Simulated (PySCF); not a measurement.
# C6H7F3 at 2 levels of theory: results, times and hardware

C6H7F3 (SMILES C=CC=CCC(F)(F)F) has 16 atoms, and is taken here as neutral and with spin multiplicity 1. An NMR calculation at the PBE0/pcSseg-1 level (188 basis functions) took 29 s in PySCF, on 1 thread of an Intel Xeon Platinum 8488C (Sapphire Rapids). Every run below took under a minute.

Neighbour distances: C–F 1.33 to 1.34 Å, C–C 1.34 to 1.51 Å, C–H 1.09 to 1.10 Å. NMR calculations, computed with PySCF 2.14.0 (with in-house routines). Settings: pcSseg-1 (188 functions); density fitting. Each one ran with 1 thread of an Intel Xeon Platinum 8488C (Sapphire Rapids).

| Method | Mean C shielding (ppm) | Mean H shielding (ppm) | HOMO–LUMO gap (eV) | Wall time | Notes |
| --- | --- | --- | --- | --- | --- |
| PBE0 | 67.0 | 26.19 | 5.80 | 29 s | also field gradients |
| ωB97X-D | 66.7 | 26.32 | 9.30 | 32 s |  |

No ratio is drawn from the two times, since the runs differ in settings.

Each time is the wall time of a single run on a host shared with other jobs, which makes it rough. Results belong to these settings; their convergence is not shown here.
